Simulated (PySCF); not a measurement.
# Timings for TmOF: BLYP and B3LYP

TmOF has 3 atoms, and is taken here with a charge of −1 and with spin multiplicity 1. A run at the B3LYP level (59 basis functions) finished in 1.5 s in PySCF, on 2 threads of an Arm Neoverse V1, building on an earlier run.

Neighbour distances: Tm–F 2.18 Å, Tm–O 2.04 Å. Single points with forces, computed with PySCF 2.14.0. Settings: Tm lcecp-0-SVP with ECP59, O def2-SVP, F def2-SVP (59 functions); density fitting; 13 f electrons in the core, outside the multiplicity; started from an earlier run. Each run used 2 threads of an Arm Neoverse V1.
- BLYP: 2.2 s; energy −207.42272 hartree, HOMO–LUMO gap 0.59 eV
- B3LYP: 1.5 s; energy −207.45969 hartree, HOMO–LUMO gap 1.71 eV

No ratio is drawn from the two times, because of a start from an earlier run. The highest filled level lies above zero in at least one run, where the extra charge is then held only by the finite basis.

The B3LYP run was launched with `OMP_NUM_THREADS=2 python run.py`.

Times are wall-clock times, each measured once on a shared host, where other jobs can slow it. The results hold for the settings shown, and need not be converged.
